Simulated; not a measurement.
# GaAlSiAsH at 2 levels of theory: results, times and hardware

GaAlSiAsH (SMILES [Ga][Si]1[Al][As]1.[H]) has 5 atoms, and is taken here as neutral and with spin multiplicity 3, which need not be its ground state. A run at the r²SCAN-D4/def2-SVP level (105 basis functions) took 5.7 s, on 1 thread of an Intel Xeon 6975P-C (Granite Rapids). Every run below took under a minute.

Neighbour distances: Si–As 2.36 Å, Al–As 2.42 Å, Ga–Si 2.65 Å, Al–Si 2.52 Å. No bond of normal length joins GaAlSiAs and H, which come within 2.07 Å. Single points, run with an electronic-structure code. Settings: unrestricted. Each run used 1 thread of an Intel Xeon 6975P-C (Granite Rapids).

| Method | Basis | Energy (hartree) | Wall time | Notes |
| --- | --- | --- | --- | --- |
| r²SCAN-D4 | def2-SVP (105 functions) | −4692.43657 | 5.7 s | no search from other starts |
| HF | STO-3G (55 functions) | −4635.31829 | 38 s |  |

No cost ratio is given, since the runs differ in settings. ⟨S²⟩ of the unrestricted determinant reaches 3.79, against 2.00 for a pure spin state.

The r²SCAN-D4/def2-SVP run was launched with `dft run input.yaml --threads 1 --pin off --max-ram 2610MiB --events-out events.jsonl --progress --plain --runs-dir runs`.

Times are wall-clock times, each measured once on a shared host, where other jobs can slow it. The program was a development build of December 2026, and later builds may differ in speed. Unless noted, its times include a search for a lower state from other starts. Results belong to these settings; their convergence is not shown here.
